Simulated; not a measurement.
# The cost of calculations on As4O7

As4O7 has 11 atoms, and is taken here as neutral and with spin multiplicity 1. A run at the PBE0-D4/def2-SVP level (226 basis functions) took 11 s, on 4 threads of an Arm Neoverse V1. Every run below took under a minute.

Neighbour distances: As–O 1.66 to 2.23 Å. Single points, computed with an electronic-structure code. Settings: def2-SVP (226 functions); no search from other starts. Each run used 4 threads of an Arm Neoverse V1.
- PBE-D4 (started from an earlier run): 5.5 s; energy −9466.82707 hartree, HOMO–LUMO gap 0.88 eV
- PBE0-D4: 11 s; energy −9467.00487 hartree, HOMO–LUMO gap 2.67 eV

No ratio is drawn from the two times, since the runs differ in settings.

The PBE0-D4 run was launched with `dft run in.yaml --threads 4 --pin off --events-out ev --progress --plain --max-ram 6963MiB`.

Times are wall-clock times, each measured once on a shared host, where other jobs can slow it. The program was a development build of December 2026, and later builds may differ in speed. The results hold for the settings shown, and need not be converged.
